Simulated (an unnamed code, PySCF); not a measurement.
# C8H7Al: results and run times by method

C8H7Al (SMILES C#CCC#[C][AlH][C]#CC) has 16 atoms, and is taken here as neutral and with spin multiplicity 1. A run at the CCSD(T)/def2-SVP level (165 basis functions) took 45 s in the unnamed code, on 4 threads of an Arm Neoverse V2.

Neighbour distances: Al–C 1.90 Å, C–C 1.21 to 1.47 Å, Al–H 1.58 Å, C–H 1.07 to 1.11 Å. Single points, computed with the unnamed code. Each run used 4 threads of an Arm Neoverse V2.

| Method | Basis | Energy (hartree) | Correlation energy (hartree) | Wall time | Notes |
| --- | --- | --- | --- | --- | --- |
| MP2 | def2-TZVPP (388 functions) | −550.21176 | −1.29922 | 11 s | 13 frozen orbitals |
| CCSD(T) | def2-SVP (165 functions) | −549.66825 | −1.18183 | 45 s | 13 frozen orbitals |

No ratio is drawn from the two times, since the runs differ in settings.

Another geometry was used too. Neighbour distances: Al–C 1.94 Å, C–C 1.20 to 1.46 Å, Al–H 1.54 Å, C–H 1.05 to 1.10 Å. NMR calculation with field gradients, run with PySCF 2.14.0 (with in-house routines). Settings: pcSseg-1 (195 functions); density fitting; PBE0. Result: mean C shielding 111.7 ppm, mean H shielding 28.99 ppm, HOMO–LUMO gap 5.87 eV.

Neighbour distances: Al–C 1.94 Å, C–C 1.20 to 1.46 Å, Al–H 1.54 Å, C–H 1.05 to 1.10 Å. Single point, computed with the unnamed code. Settings: def2-SVP (165 functions); no search from other starts. r²SCAN-D4 took 1.7 s on 4 threads of an Arm Neoverse V2. Result: energy −550.79007 hartree.

The CCSD(T)/def2-SVP run was launched with `dft run input.yaml --threads 4 --pin off --max-ram 7830MiB --events-out events.jsonl --progress --plain --runs-dir runs`.

Times are wall-clock times, each measured once on a shared host, where other jobs can slow it. The unnamed code was a development build of December 2026, and later builds may differ in speed. Unless noted, its times include a search for a lower state from other starts. The results hold for the settings shown, and need not be converged.
